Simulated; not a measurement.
# How long does r²SCAN take for Ba2MoFeO6?

The system is a periodic cell of composition Ba2MoFeO6. A run at the r²SCAN level (10 atoms, 5×5×5 k mesh) needed 51 s, on 4 threads of an Arm Neoverse V2. Every run below took under ten minutes.

Cell: 10 atoms, edges of 5.706 Å, angles of 60°, 13.13 Å³ per atom. Single points with forces, stress and field gradients, run with an electronic-structure code. Settings: a 5×5×5 k mesh; spin-polarised. Each run used 4 threads of an Arm Neoverse V2.

| Method | Basis | Gap (eV) | Pressure (GPa) | Largest force (eV/Å) | Net moment (μB) | Wall time | Notes |
| --- | --- | --- | --- | --- | --- | --- | --- |
| LDA+U | PAW (an earlier set), 420 eV | 0.65 | −3.8 | 0.049 | 4.00 | 5.4 min | U = 4 eV on Fe; also populations and fields on a grid |
| PBEsol | PAW with unfrozen cores, 580 eV | none | −0.9 | 0.972 | 4.00 | 3.0 min |  |
| r²SCAN | PAW (an earlier set), 500 eV | none | 2.3 | – | 4.00 | 51 s | also populations |

No ratio to LDA+U is drawn for r²SCAN, since the runs differ in settings.

The r²SCAN run was launched with `dft run input.yaml --threads 4 --pin off --max-ram 8192MiB --backend cpu --events-out ev --progress --plain --runs-dir out`.

Each time is the wall time of a single run on a host shared with other jobs, which makes it rough. The program was a development build of December 2026, and later builds may differ in speed. With spin, its times can include a search for a lower state. Gaps are read on the k mesh, which can miss the band edges. Some runs may not have reached the lowest state. Results belong to these settings; their convergence is not shown here.
